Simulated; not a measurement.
# How long does CCSD(T) take for CH6BFGe?

CH6BFGe (SMILES C[B](F)[GeH3]) has 10 atoms, and is taken here as neutral and with spin multiplicity 1. A run at the CCSD(T)/def2-TZVPP level (225 basis functions) took 43 s, on 4 threads of an AMD EPYC 9R45 (Zen 5). Every run below took under a minute.

Neighbour distances include: B–Ge 2.09 Å, B–F 1.33 Å, B–C 1.56 Å, Ge–H 1.54 Å. Single points, computed with an electronic-structure code. Hardware for each run: 4 threads of an AMD EPYC 9R45 (Zen 5).

| Method | Basis | Energy (hartree) | Correlation energy (hartree) | HOMO–LUMO gap (eV) | Dipole (D) | Wall time | Notes |
| --- | --- | --- | --- | --- | --- | --- | --- |
| LDA | def2-TZVPP (225 functions) | −2239.03899 | – | 4.44 | – | 0.60 s |  |
| revPBE-D4 | def2-TZVPP (225 functions) | −2243.32869 | – | 4.59 | – | 0.86 s |  |
| B97M-V | def2-TZVPP (225 functions) | −2243.12077 | – | 5.18 | – | 3.0 s |  |
| r²SCAN-D4 | def2-TZVPP (225 functions) | −2243.43524 | – | 5.13 | 1.43 | 1.6 s | also forces |
| HSE06-D4 | def2-TZVPP (225 functions) | −2243.07755 | – | 6.00 | – | 1.4 s |  |
| PBE0-D4 | def2-TZVPP (225 functions) | −2243.08636 | – | 6.78 | – | 1.2 s |  |
| r²SCAN0-D4 | def2-TZVPP (225 functions) | −2243.39997 | – | 7.13 | – | 1.8 s |  |
| PBE-QIDH | def2-TZVPP (225 functions) | −2242.73358 | – | – | – | 2.0 s | 12 frozen orbitals |
| MP2 | def2-QZVPP (440 functions) | −2242.11409 | −1.09395 | – | – | 8.5 s | 12 frozen orbitals |
| RPA@PBE | def2-TZVPP (225 functions) | −2242.19722 | −1.28762 | – | – | 2.0 s | 12 frozen orbitals |
| CCSD(T) | def2-TZVPP (225 functions) | −2241.82152 | −0.85085 | – | – | 43 s | 12 frozen orbitals |

With matching settings and hardware, PBE-QIDH/def2-TZVPP took about 0.69 times as long as B97M-V/def2-TZVPP, RPA@PBE/def2-TZVPP about 0.69 times and CCSD(T)/def2-TZVPP about 15 times. A ratio under one can come from fewer iterations or a quieter host. No ratio to B97M-V/def2-TZVPP is drawn for MP2/def2-QZVPP, since the runs differ in settings.

The CCSD(T)/def2-TZVPP run was launched with `dft run in.yaml --threads 4 --pin off --events-out ev --progress --plain --max-ram 10444MiB`.

Times are wall-clock times, each measured once on a shared host, where other jobs can slow it. The times of the program are those of a development build of December 2026. Unless noted, its times include a search for a lower state from other starts. The results hold for the settings shown, and need not be converged.
